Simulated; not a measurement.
# In6Sb6H18: results and run times by method

In6Sb6H18 has 30 atoms, and is taken here with a charge of −1 and with spin multiplicity 2. A run at the PBE0-D4/def2-TZVP level (708 basis functions) took 27 s, on one NVIDIA H100 GPU and 2 threads of an AMD EPYC 7R13 (Zen 3).

Neighbour distances: In–Sb 2.81 to 2.91 Å, Sb–H 1.72 Å, In–H 1.74 to 1.75 Å. Single points, run with an electronic-structure code. Settings: def2-TZVP (708 functions); unrestricted; no search from other starts; density fitting; core potential. Each run used one NVIDIA H100 GPU and 2 threads of an AMD EPYC 7R13 (Zen 3).
- PBE-D4 (started from an earlier run): 26 s; energy −2593.38576 hartree
- PBE0-D4: 27 s; energy −2593.46423 hartree
- r²SCANh-D4 (started from an earlier run): 29 s; energy −2594.23085 hartree

No ratio to PBE-D4 is drawn for PBE0-D4 or r²SCANh-D4, because of different settings or a start from an earlier run. The highest filled level lies above zero in at least one run, where the extra charge is then held only by the finite basis. A busy host probably lengthened the runs of PBE-D4 and PBE0-D4.

The PBE0-D4 run was launched with `dft run in.yaml --threads 2 --pin off --events-out ev --progress --plain --max-ram 32768MiB --backend cuda --devices 0, --max-vram 18GiB`.

Times are wall-clock times, each measured once on a shared host, where other jobs can slow it. Other jobs may have used the GPU too. The times of the program are those of a development build of December 2026. The results hold for the settings shown, and need not be converged.
